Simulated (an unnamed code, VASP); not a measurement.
# PNO at 2 levels of theory: results, times and hardware

The system is a crystal of composition PNO. A relaxation of cell and atoms at the r²SCAN+rVV10 level (6 atoms, 12×12×4 k mesh) finished in 22 min in VASP, with 1 MPI rank on an AMD EPYC (Zen 5).

Starting cell: 6 atoms, space group P6_3/mmc, edges of 3.468, 3.468 and 5.356 Å, angles of 90°, 90° and 120°, 9.30 Å³ per atom. Relaxation of cell and atoms, run with VASP 6.6.1. Settings: plane waves to 660 eV with PAW (N, O, P); a 12×12×4 k mesh; no spin polarisation. r²SCAN+rVV10 took 22 min with 1 MPI rank on an AMD EPYC (Zen 5). Result: relaxed volume 9.58 Å³/atom, no gap.

The time of r²SCAN+rVV10 includes a first relaxation with PBE, which took 2.4 min.

Starting cell: 6 atoms, space group P6_3/mmc, edges of 3.335, 3.335 and 7.725 Å, angles of 90°, 90° and 120°, 12.40 Å³ per atom. Relaxation of cell and atoms, computed with the unnamed code. Further output: fields on a grid. Settings: plane waves to 420 eV with PAW; a 9×9×4 k mesh; no spin polarisation. PBEsol result: relaxed volume 9.30 Å³/atom, no gap.

Each step of the r²SCAN+rVV10 run was launched with `mpirun -np 1 vasp_std > vasp.out`.

Times are wall-clock times, each measured once on a host shared with other jobs, which makes it rough. Results belong to these settings; their convergence is not shown here.
